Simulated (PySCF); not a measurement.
# The cost of calculations on C4H3FN2O2

C4H3FN2O2 (SMILES O=COc1nc[nH]c1F) has 12 atoms, and is taken here as neutral and with spin multiplicity 1. An NMR calculation at the PBE0/pcSseg-1 level (168 basis functions) finished in 29 s in PySCF, on 1 thread of an Arm Neoverse N1.

Neighbour distances include: C–F 1.33 Å, C–O 1.19 to 1.37 Å, C–N 1.30 to 1.36 Å, C–C 1.37 Å. NMR calculations, run with PySCF 2.14.0 (with in-house routines). Settings: pcSseg-1 (168 functions); density fitting. Each one ran with 1 thread of an Arm Neoverse N1.
- OPBE: 41 s; mean C shielding 56.7 ppm, mean H shielding 23.98 ppm, HOMO–LUMO gap 4.55 eV
- PBE0: 29 s; mean C shielding 47.4 ppm, mean H shielding 23.98 ppm, HOMO–LUMO gap 6.74 eV

With matching settings and hardware, PBE0 took about 0.71 times as long as OPBE. A ratio under one can come from fewer iterations or a quieter host.

Times are wall-clock times, each measured once on a host shared with other jobs, which makes it rough. The results hold for the settings shown, and need not be converged.
